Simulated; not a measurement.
What LDA and CCSD(T) cost for C2H7BOTe

C2H7BOTe (SMILES COB(C)[TeH]) has 12 atoms, and is taken here as neutral and with spin multiplicity 1. A run at the CCSD(T)/def2-TZVPP level (272 basis functions) needed 8.7 min, on 4 threads of an Arm Neoverse V1.

Neighbour distances include: B–Te 2.19 Å, C–O 1.41 Å, B–O 1.35 Å, B–C 1.56 Å. Single points, computed with an electronic-structure code. Settings: core potential. Hardware for each run: 4 threads of an Arm Neoverse V1.

Method        Basis                       Energy (hartree)  Correlation energy (hartree)  HOMO–LUMO gap (eV)  Dipole (D)  Wall time  Notes
LDA           def2-TZVPP (272 functions)  −446.68344        –                             4.44                –           1.8 s
BLYP-D4       def2-TZVPP (272 functions)  −448.54802        –                             4.39                –           3.0 s
B97M-V        def2-TZVPP (272 functions)  −448.63793        –                             4.83                –           15 s
r²SCAN-D4     def2-TZVPP (272 functions)  −448.65908        –                             4.96                0.95        7.5 s      also forces
CAM-B3LYP-D4  def2-TZVPP (272 functions)  −448.57217        –                             8.52                –           5.5 s
HSE06-D4      def2-TZVPP (272 functions)  −448.44621        –                             5.55                –           4.7 s
PBE0-D4       def2-TZVPP (272 functions)  −448.45886        –                             6.31                –           4.2 s
B2PLYP        def2-TZVPP (272 functions)  −448.32672        –                             –                   –           9.0 s      8 frozen orbitals
MP2           def2-QZVPP (520 functions)  −447.86946        −1.36554                      –                   –           39 s       8 frozen orbitals
RPA@PBE       def2-TZVPP (272 functions)  −448.17784        −1.74129                      –                   –           10 s       8 frozen orbitals
CCSD(T)       def2-TZVPP (272 functions)  −447.70390        −1.21027                      –                   –           8.7 min    8 frozen orbitals

At the same numerical settings on the same kind of machine, B2PLYP/def2-TZVPP took about 5.0 times as long as LDA/def2-TZVPP, RPA@PBE/def2-TZVPP about 5.5 times and CCSD(T)/def2-TZVPP about 290 times. No ratio to LDA/def2-TZVPP is drawn for r²SCAN-D4/def2-TZVPP or MP2/def2-QZVPP, since the runs differ in settings.

The CCSD(T)/def2-TZVPP run was launched with:
    dft run in.yaml --threads 4 --pin off --events-out ev --progress --plain --max-ram 10444MiB

Times are wall-clock times, each measured once on a host shared with other jobs, which makes it rough. The program was a development build of December 2026, and later builds may differ in speed. Unless noted, its times include a search for a lower state from other starts. The results hold for the settings shown, and need not be converged.
